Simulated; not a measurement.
# C5H9ClF2 at 3 levels of theory: results, times and hardware

C5H9ClF2 (SMILES CC(C)(F)C(C)(F)Cl) has 17 atoms, and is taken here as neutral and with spin multiplicity 1. A run at the CCSD(T)/def2-SVP level (161 basis functions) finished in 71 s, on 4 threads of an Arm Neoverse V2. Every run below took under five minutes.

Neighbour distances: C–Cl 1.82 Å, C–F 1.37 to 1.41 Å, C–C 1.51 to 1.55 Å, C–H 1.10 Å. Single points, computed with an electronic-structure code. Hardware for each run: 4 threads of an Arm Neoverse V2.

| Method | Basis | Energy (hartree) | Correlation energy (hartree) | Wall time | Notes |
| --- | --- | --- | --- | --- | --- |
| MP2 | def2-TZVPP (385 functions) | −854.69042 | −1.55408 | 14 s | 12 frozen orbitals |
| CCSD(T) | def2-SVP (161 functions) | −853.83931 | −1.32281 | 71 s | 12 frozen orbitals |

No cost ratio is given, since the runs differ in settings.

Another geometry was used too. Neighbour distances: C–Cl 1.79 Å, C–F 1.37 to 1.40 Å, C–C 1.52 to 1.55 Å, C–H 1.09 Å. Single point, run with an electronic-structure code. Settings: def2-SVP (161 functions); no search from other starts. r²SCAN-D4 took 2.5 s on 4 threads of an Arm Neoverse V2. Result: energy −855.17902 hartree.

The CCSD(T)/def2-SVP run was launched with `dft run input.yaml --threads 4 --pin off --max-ram 7830MiB --events-out events.jsonl --progress --plain --runs-dir runs`.

Times are wall-clock times, each measured once on a host shared with other jobs, which makes it rough. The times of the program are those of a development build of December 2026. Unless noted, its times include a search for a lower state from other starts. Results belong to these settings; their convergence is not shown here.
